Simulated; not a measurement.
# C5H2FN3 at 3 levels of theory: results, times and hardware

C5H2FN3 (SMILES N#Cc1cncnc1F) has 11 atoms, and is taken here as neutral and with spin multiplicity 1. A run at the CCSD(T)/def2-SVP level (136 basis functions) needed 29 s, on 4 threads of an Arm Neoverse V1. Every run below took under a minute.

Neighbour distances: C–F 1.33 Å, C–N 1.17 to 1.34 Å, C–C 1.41 to 1.43 Å, C–H 1.10 Å. Single points, computed with an electronic-structure code. Each run used 4 threads of an Arm Neoverse V1.

| Method | Basis | Energy (hartree) | Correlation energy (hartree) | Wall time | Notes |
| --- | --- | --- | --- | --- | --- |
| MP2 | def2-TZVPP (307 functions) | −455.01791 | −1.57569 | 9.0 s | 9 frozen orbitals |
| CCSD(T) | def2-SVP (136 functions) | −454.27066 | −1.35624 | 29 s | 9 frozen orbitals |

No cost ratio is given, since the runs differ in settings.

Another geometry was used too. Neighbour distances: C–F 1.33 Å, C–N 1.15 to 1.32 Å, C–C 1.40 to 1.41 Å, C–H 1.08 Å. Single point, run with an electronic-structure code. Settings: def2-SVP (136 functions); no search from other starts. r²SCAN-D4 took 1.7 s on 4 threads of an Arm Neoverse V1. Result: energy −455.22547 hartree.

The CCSD(T)/def2-SVP run was launched with `dft run input.yaml --threads 4 --pin off --max-ram 7830MiB --events-out events.jsonl --progress --plain --runs-dir runs`.

Each time is the wall time of a single run on a host shared with other jobs, which makes it rough. The times of the program are those of a development build of December 2026. Unless noted, its times include a search for a lower state from other starts. The results hold for the settings shown, and need not be converged.
